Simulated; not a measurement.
The cost of calculations on C4H6GaNO

C4H6GaNO has 13 atoms, and is taken here as neutral and with spin multiplicity 1. A run at the CCSD(T)/def2-SVP level (146 basis functions) needed 63 s, on 2 threads of an Intel Xeon Platinum 8488C (Sapphire Rapids).

Neighbour distances include: Ga–O 1.80 Å, Ga–C 1.95 Å, C–O 1.35 Å, C–N 1.16 Å. Single points, run with an electronic-structure code. Each run used 2 threads of an Intel Xeon Platinum 8488C (Sapphire Rapids).

Method   Basis                       Energy (hartree)  Correlation energy (hartree)  Wall time  Notes
MP2      def2-TZVPP (318 functions)  −2208.94079       −1.28962                      18 s       15 frozen orbitals
CCSD(T)  def2-SVP (146 functions)    −2208.22046       −1.15058                      63 s       15 frozen orbitals

No cost ratio is given, since the runs differ in settings.

Another geometry was used too. Neighbour distances include: Ga–O 1.75 Å, Ga–C 2.02 Å, C–O 1.35 Å, C–N 1.15 Å. Single point, computed with an electronic-structure code. Settings: def2-SVP (146 functions); no search from other starts. r²SCAN-D4 took 3.6 s on 2 threads of an Intel Xeon Platinum 8488C (Sapphire Rapids). Result: energy −2210.22161 hartree, HOMO–LUMO gap 3.53 eV.

The CCSD(T)/def2-SVP run was launched with:
    dft run input.yaml --threads 2 --pin off --max-ram 5220MiB --events-out events.jsonl --progress --plain --runs-dir runs

Times are wall-clock times, each measured once on a shared host, where other jobs can slow it. The times of the program are those of a development build of December 2026. Unless noted, its times include a search for a lower state from other starts. The results hold for the settings shown, and need not be converged.
